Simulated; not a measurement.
C7H6OS at 3 levels of theory: results, times and hardware

C7H6OS (SMILES O=CC1C=CC1C#CS) has 15 atoms, and is taken here as neutral and with spin multiplicity 1. A run at the CCSD(T)/def2-SVP level (160 basis functions) took 46 s, on 2 threads of an AMD EPYC 9R45 (Zen 5).

Neighbour distances include: C–S 1.69 Å, C–O 1.21 Å, C–C 1.23 to 1.60 Å, S–H 1.37 Å. Single points, computed with an electronic-structure code. Each run used 2 threads of an AMD EPYC 9R45 (Zen 5).

Method   Basis                       Energy (hartree)  Correlation energy (hartree)  Wall time  Notes
MP2      def2-TZVPP (374 functions)  −742.45423        −1.49684                      16 s       13 frozen orbitals
CCSD(T)  def2-SVP (160 functions)    −741.75939        −1.32812                      46 s       13 frozen orbitals

No ratio is drawn from the two times, since the runs differ in settings.

Another geometry was used too. Neighbour distances include: C–S 1.69 Å, C–O 1.20 Å, C–C 1.20 to 1.57 Å, S–H 1.34 Å. Single point, run with an electronic-structure code. Settings: def2-SVP (160 functions); no search from other starts. r²SCAN-D4 took 2.0 s on 2 threads of an AMD EPYC 9R45 (Zen 5). Result: energy −743.01851 hartree, HOMO–LUMO gap 3.98 eV.

The CCSD(T)/def2-SVP run was launched with:
    dft run input.yaml --threads 2 --pin off --max-ram 5220MiB --events-out events.jsonl --progress --plain --runs-dir runs

Each time is the wall time of a single run on a shared host, where other jobs can slow it. The times of the program are those of a development build of December 2026. Unless noted, its times include a search for a lower state from other starts. Results belong to these settings; their convergence is not shown here.
